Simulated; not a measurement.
# Timings for Pt5Sb: PBE, RPA@PBE and more

Pt5Sb has 6 atoms, and is taken here with a charge of +1 and with spin multiplicity 1. A run at the RPA@PBE/def2-TZVP level (250 basis functions) took 94 s, on 4 threads of an Arm Neoverse V1, building on an earlier run.

Neighbour distances: Pt–Pt 2.56 to 2.78 Å, Pt–Sb 2.60 to 3.25 Å. Single points, run with an electronic-structure code. Settings: def2-TZVP (250 functions); no search from other starts; core potential; started from an earlier run. Each one ran with 4 threads of an Arm Neoverse V1.

| Method | Energy (hartree) | Correlation energy (hartree) | HOMO–LUMO gap (eV) | Wall time | Notes |
| --- | --- | --- | --- | --- | --- |
| PBE-D4 | −837.18556 | – | 0.04 | 12 s | also forces |
| r²SCAN-D4 | −837.26954 | – | 0.18 | 19 s |  |
| LC-ωPBE | −836.88409 | – | 5.64 | 34 s |  |
| PBE0-D4 | −836.85829 | – | 1.64 | 21 s |  |
| r²SCANh-D4 | −837.10346 | – | 0.80 | 29 s |  |
| B2PLYP | −835.75736 | – | – | 32 s | 4 frozen orbitals |
| MP2 | −833.87939 | −2.75116 | – | 94 s | 4 frozen orbitals |
| RPA@PBE | −834.37570 | −3.44778 | – | 94 s | 4 frozen orbitals |

No ratio to PBE-D4 is drawn for the higher levels, since the runs differ in settings.

The RPA@PBE run was launched with `dft run in.yaml --threads 4 --pin off --events-out ev --progress --plain --max-ram 4787MiB`.

Times are wall-clock times, each measured once on a shared host, where other jobs can slow it. The times of the program are those of a development build of December 2026. The results hold for the settings shown, and need not be converged.
